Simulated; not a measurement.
The cost of calculations on C5H3FOS

C5H3FOS (SMILES O=Cc1ccsc1F) has 11 atoms, and is taken here as neutral and with spin multiplicity 1. A run at the CCSD(T)/def2-SVP level (131 basis functions) needed 40 s, on 2 threads of an Arm Neoverse V2. Every run below took under a minute.

Neighbour distances include: C–S 1.73 to 1.75 Å, C–F 1.32 Å, C–O 1.21 Å, C–C 1.36 to 1.47 Å. Single points, computed with an electronic-structure code. Each run used 2 threads of an Arm Neoverse V2.

Method   Basis                       Energy (hartree)  Correlation energy (hartree)  Wall time  Notes
MP2      def2-TZVPP (301 functions)  −764.45704        −1.42267                      14 s       12 frozen orbitals
CCSD(T)  def2-SVP (131 functions)    −763.67866        −1.21522                      40 s       12 frozen orbitals

No cost ratio is given, since the runs differ in settings.

Another geometry was used too. Neighbour distances include: C–S 1.72 to 1.73 Å, C–F 1.33 Å, C–O 1.20 Å, C–C 1.35 to 1.46 Å. Single point, computed with an electronic-structure code. Settings: def2-SVP (131 functions); no search from other starts. r²SCAN-D4 took 3.3 s on 2 threads of an Arm Neoverse V2. Result: energy −764.94922 hartree, HOMO–LUMO gap 3.77 eV.

The CCSD(T)/def2-SVP run was launched with:
    dft run input.yaml --threads 2 --pin off --max-ram 5220MiB --events-out events.jsonl --progress --plain --runs-dir runs

Times are wall-clock times, each measured once on a host shared with other jobs, which makes it rough. The times of the program are those of a development build of December 2026. Unless noted, its times include a search for a lower state from other starts. Results belong to these settings; their convergence is not shown here.
